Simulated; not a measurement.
# The cost of calculations on C3H7FS

C3H7FS (SMILES CCSCF) has 12 atoms, and is taken here as neutral and with spin multiplicity 1. A run at the CCSD(T)/def2-TZVPP level (264 basis functions) finished in 2.8 min, on 4 threads of an Arm Neoverse V2. Every run below took under five minutes.

Neighbour distances: C–S 1.78 to 1.81 Å, C–F 1.38 Å, C–C 1.52 Å, C–H 1.09 Å. Single points, run with an electronic-structure code. Each one ran with 4 threads of an Arm Neoverse V2.

| Method | Basis | Energy (hartree) | Correlation energy (hartree) | HOMO–LUMO gap (eV) | Dipole (D) | Wall time | Notes |
| --- | --- | --- | --- | --- | --- | --- | --- |
| LDA | def2-TZVPP (264 functions) | −613.53415 | – | 5.59 | – | 1.1 s |  |
| BLYP-D4 | def2-TZVPP (264 functions) | −616.60229 | – | 5.59 | – | 1.9 s |  |
| B97M-V | def2-TZVPP (264 functions) | −616.52796 | – | 6.26 | – | 8.0 s |  |
| r²SCAN-D4 | def2-TZVPP (264 functions) | −616.52241 | – | 6.23 | 1.81 | 4.1 s | also forces |
| HSE06-D4 | def2-TZVPP (264 functions) | −616.27157 | – | 7.08 | – | 2.9 s |  |
| PBE0-D4 | def2-TZVPP (264 functions) | −616.29092 | – | 7.86 | – | 2.6 s |  |
| r²SCANh-D4 | def2-TZVPP (264 functions) | −616.51092 | – | 7.05 | – | 4.3 s |  |
| B2PLYP | def2-TZVPP (264 functions) | −616.36811 | – | – | – | 4.8 s | 9 frozen orbitals |
| MP2 | def2-QZVPP (508 functions) | −615.78630 | −1.02477 | – | – | 21 s | 9 frozen orbitals |
| RPA@PBE | def2-TZVPP (264 functions) | −616.23881 | −1.55639 | – | – | 4.9 s | 9 frozen orbitals |
| CCSD(T) | def2-TZVPP (264 functions) | −615.77807 | −1.03788 | – | – | 2.8 min | 9 frozen orbitals |

With matching settings and hardware, B2PLYP/def2-TZVPP took about 4.2 times as long as LDA/def2-TZVPP, RPA@PBE/def2-TZVPP about 4.2 times and CCSD(T)/def2-TZVPP about 150 times. No ratio to LDA/def2-TZVPP is drawn for r²SCAN-D4/def2-TZVPP or MP2/def2-QZVPP, since the runs differ in settings.

The CCSD(T)/def2-TZVPP run was launched with `dft run in.yaml --threads 4 --pin off --events-out ev --progress --plain --max-ram 10444MiB`.

Times are wall-clock times, each measured once on a shared host, where other jobs can slow it. The times of the program are those of a development build of December 2026. Unless noted, its times include a search for a lower state from other starts. The results hold for the settings shown, and need not be converged.
